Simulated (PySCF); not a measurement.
# The cost of calculations on C4H11PSi

C4H11PSi (SMILES CC1PCC1[SiH3]) has 17 atoms, and is taken here as neutral and with spin multiplicity 1. An NMR calculation at the PBE0/pcSseg-1 level (171 basis functions) finished in 19 s in PySCF, on 1 thread of an Arm Neoverse V1. Every run below took under a minute.

Neighbour distances include: C–P 1.89 to 1.90 Å, Si–C 1.90 Å, C–C 1.52 to 1.55 Å, P–H 1.43 Å. NMR calculations, computed with PySCF 2.14.0 (with in-house routines). Settings: pcSseg-1 (171 functions); density fitting. Hardware for each run: 1 thread of an Arm Neoverse V1.

| Method | Mean C shielding (ppm) | Mean H shielding (ppm) | HOMO–LUMO gap (eV) | Wall time | Notes |
| --- | --- | --- | --- | --- | --- |
| B97-2 | 159.1 | 28.74 | 6.50 | 18 s |  |
| PBE0 | 160.2 | 28.53 | 6.83 | 19 s | continuum solvent, water |

No cost ratio is given, since the runs differ in settings.

Times are wall-clock times, each measured once on a shared host, where other jobs can slow it. Results belong to these settings; their convergence is not shown here.
